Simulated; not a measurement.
What PBE and PBE0 cost for In9As10H28

In9As10H28 has 47 atoms, and is taken here as neutral and with spin multiplicity 2. A run at the PBE0-D4/def2-TZVP level (1098 basis functions) needed 38 s, on one NVIDIA H100 GPU and 11 threads of an AMD EPYC 7R13 (Zen 3). Every run below took under five minutes.

Neighbour distances: In–As 2.61 to 2.78 Å, In–H 1.72 to 1.76 Å, As–H 1.53 Å. Single points, run with an electronic-structure code. Settings: def2-TZVP (1098 functions); unrestricted; no search from other starts; density fitting; core potential. Hardware for each run: one NVIDIA H100 GPU and 11 threads of an AMD EPYC 7R13 (Zen 3).

Method      Energy (hartree)  Wall time  Notes
PBE-D4      −24083.81319      14 s       started from an earlier run
PBE0-D4     −24084.48059      38 s
r²SCAN0-D4  −24087.27949      2.5 min    started from an earlier run

No ratio to PBE-D4 is drawn for PBE0-D4 or r²SCAN0-D4, because of different settings or a start from an earlier run.

The PBE0-D4 run was launched with:
    dft run in.yaml --threads 11 --pin off --events-out ev --progress --plain --max-ram 166912MiB --backend cuda --devices 0, --max-vram 75GiB

Times are wall-clock times, each measured once on a shared host, where other jobs can slow it. The program was a development build of December 2026, and later builds may differ in speed. The results hold for the settings shown, and need not be converged.
